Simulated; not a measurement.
# Timings for ZrSnO4: PBE, HSE06 and more

The system is a crystal of composition ZrSnO4. A run at the HSE06 level (6 atoms, 6×6×6 k mesh) took 4.0 min, on 4 threads of an AMD EPYC 7R43 (Zen 3).

Cell: 6 atoms, space group R-3m, edges of 6.384 Å, angles of 32.2°, 10.94 Å³ per atom. Single points with forces, stress and bands on a path, run with an electronic-structure code. Settings: no spin polarisation. Each run used 4 threads of an AMD EPYC 7R43 (Zen 3).

| Method | Basis | k mesh | Gap (eV) | Pressure (GPa) | Largest force (eV/Å) | Wall time | Notes |
| --- | --- | --- | --- | --- | --- | --- | --- |
| PBE | PAW, 420 eV | 8×8×8 | 2.61 | 6.5 | 0.192 | 3.2 s |  |
| r²SCAN | PAW, 500 eV | 8×8×8 | 3.12 | 0.0 | 0.002 | 5.3 s |  |
| HSE06 | PAW, 420 eV | 6×6×6 | 4.02 | −2.7 | 0.070 | 4.0 min | also fields on a grid |
| PBE0 | PAW, 420 eV | 6×6×6 | 4.75 | −2.7 | 0.064 | 4.6 min | also fields on a grid |

No ratio to PBE is drawn for r²SCAN, HSE06 or PBE0, since the runs differ in settings.

Starting cell: 6 atoms, space group R-3m, edges of 6.503 Å, angles of 31.8°, 11.28 Å³ per atom. Relaxations of cell and atoms, computed with an electronic-structure code. Settings: an 8×8×8 k mesh; no spin polarisation. Each one ran with 4 threads of an AMD EPYC 7R43 (Zen 3).

| Method | Basis | Relaxed volume (Å³/atom) | Gap (eV) | Wall time |
| --- | --- | --- | --- | --- |
| PBEsol | PAW, 420 eV | 10.92 | 2.50 | 20 s |
| r²SCAN | PAW, 500 eV | 10.94 | 3.12 | 26 s |

No cost ratio is given, since the runs differ in settings.

The HSE06 run was launched with `dft run input.yaml --threads 4 --pin off --max-ram 6451MiB --backend cpu --events-out ev --progress --plain --runs-dir out`.

Times are wall-clock times, each measured once on a shared host, where other jobs can slow it. The times of the program are those of a development build of December 2026. Gaps are read on the k mesh, which can miss the band edges. Results belong to these settings; their convergence is not shown here.
